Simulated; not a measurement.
# Timings for Mg7ZnO8: PBEsol and r²SCAN

The system is a periodic cell of composition Mg7ZnO8. A run at the r²SCAN level (64 atoms, 1×1×1 shifted k mesh) needed 8.6 s, on one NVIDIA H100 GPU and 2 threads of an AMD EPYC 7R13 (Zen 3). Every run below took under ten seconds.

Cell: 64 atoms, space group Cmcm, edges of 8.441 Å, angles of 90°, 9.40 Å³ per atom. Single point with forces, populations and analysis of states, run with an electronic-structure code. Settings: plane waves to 500 eV with PAW; a 1×1×1 shifted k mesh; no spin polarisation; symmetry off. r²SCAN took 8.6 s on one NVIDIA H100 GPU and 2 threads of an AMD EPYC 7R13 (Zen 3). Result: gap 5.63 eV, largest force 0.033 eV/Å.

Starting cell: 64 atoms, edges of 8.441 Å, angles of 90°, 9.40 Å³ per atom. Relaxation of the atoms and part of the cell, computed with an electronic-structure code. Further output: populations. Settings: plane waves to 420 eV with PAW; a 1×1×1 shifted k mesh; no spin polarisation; symmetry off. PBEsol took 8.5 s on one NVIDIA H100 GPU and 2 threads of an AMD EPYC 7R13 (Zen 3). Result: relaxed volume 9.40 Å³/atom, gap 4.78 eV.

The r²SCAN run was launched with `dft run in.yaml --threads 2 --pin off --max-ram 20900MiB --runs-dir r --events-out ev --progress --plain --backend cuda --devices 0, --max-vram 18GiB`.

Each time is the wall time of a single run on a host shared with other jobs, which makes it rough. Other jobs may have used the GPU too. The program was a development build of December 2026, and later builds may differ in speed. Gaps are read on the k mesh, which can miss the band edges. The 1×1×1 mesh is coarse, and a denser one would cost more. The results hold for the settings shown, and need not be converged.
